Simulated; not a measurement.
# How long does PBE0 take for In3As3H12?

In3As3H12 has 18 atoms, and is taken here with a charge of +1 and with spin multiplicity 2. A run at the PBE0-D4/def2-TZVP level (366 basis functions) needed 10 s, on one NVIDIA H100 GPU and 2 threads of an AMD EPYC 7R13 (Zen 3). Every run below took under a minute.

Neighbour distances: In–As 2.72 Å, In–H 1.72 Å, As–H 1.51 Å. Single points, run with an electronic-structure code. Settings: def2-TZVP (366 functions); unrestricted; no search from other starts; core potential. Each run used one NVIDIA H100 GPU and 2 threads of an AMD EPYC 7R13 (Zen 3).
- PBE-D4 (started from an earlier run): 9.0 s; energy −7283.95792 hartree
- B97M-V (started from an earlier run): 10 s; energy −7283.74502 hartree
- PBE0-D4: 10 s; energy −7284.15361 hartree

No ratio to PBE-D4 is drawn for B97M-V or PBE0-D4, because of different settings or a start from an earlier run. A busy host probably lengthened the run of PBE-D4.

The PBE0-D4 run was launched with `dft run in.yaml --threads 2 --pin off --events-out ev --progress --plain --max-ram 32768MiB --backend cuda --devices 0, --max-vram 18GiB`.

Times are wall-clock times, each measured once on a host shared with other jobs, which makes it rough. Other jobs may have used the GPU too. The program was a development build of December 2026, and later builds may differ in speed. Results belong to these settings; their convergence is not shown here.
